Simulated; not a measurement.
# Timings for CH6AlBBrN: BHLYP and PBE0

CH6AlBBrN (SMILES N[CH2][AlH][BH]Br) has 11 atoms, and is taken here as neutral and with spin multiplicity 1. A geometry optimisation at the PBE0-D4/def2-SVP level (122 basis functions) needed 55 s, on 2 threads of an AMD EPYC 9R45 (Zen 5). Every run below took under five minutes.

Neighbour distances at the start include: B–Br 1.98 Å, Al–C 1.98 Å, Al–B 2.07 Å, C–N 1.45 Å. Geometry optimisations, run with an electronic-structure code. Settings: def2-SVP (122 functions). Hardware for each run: 2 threads of an AMD EPYC 9R45 (Zen 5).
- BHLYP: 62 s; energy −2937.34288 hartree, dipole 4.43 D
- PBE0-D4: 55 s; energy −2936.87143 hartree, dipole 4.34 D

No ratio is drawn from the two times, because of possibly different numbers of steps.

The PBE0-D4 run was launched with `dft run input.yaml --threads 2 --pin off --max-ram 3072MiB --backend cpu --events-out ev --progress --plain --runs-dir out`.

Each time is the wall time of a single run on a shared host, where other jobs can slow it. The times of the program are those of a development build of December 2026. Unless noted, its times include a search for a lower state from other starts. The results hold for the settings shown, and need not be converged.
